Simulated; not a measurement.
# What PBE and PBE0 cost for NaSiH2

NaSiH2 has 4 atoms, and is taken here as neutral and with spin multiplicity 2. A geometry optimisation at the PBE0-D4/def2-TZVP level (81 basis functions) finished in 72 s, on 2 threads of an Arm Neoverse V1. Every run below took under five minutes.

Neighbour distances at the start: Na–Si 2.94 Å, Si–H 1.54 Å, Na–H 1.99 Å. Geometry optimisation, run with an electronic-structure code. Settings: def2-TZVP (81 functions); unrestricted. PBE0-D4 took 72 s on 2 threads of an Arm Neoverse V1. Result: energy −452.71683 hartree, dipole 7.67 D.

Neighbour distances at the start: Na–Si 2.70 Å, Si–H 1.51 Å, Na–H 1.97 Å. Geometry optimisation, computed with an electronic-structure code. Settings: def2-SVP (43 functions); unrestricted. PBE-D4 took 19 s on 2 threads of an Arm Neoverse V1. Result: energy −452.42257 hartree, dipole 2.69 D.

⟨S²⟩ of the unrestricted determinant reaches 1.05, against 0.75 for a pure spin state.

The PBE0-D4/def2-TZVP run was launched with `dft run in.yaml --threads 2 --pin off --events-out ev --progress --plain --max-ram 4352MiB`.

Each time is the wall time of a single run on a host shared with other jobs, which makes it rough. The program was a development build of December 2026, and later builds may differ in speed. Unless noted, its times include a search for a lower state from other starts. Results belong to these settings; their convergence is not shown here.
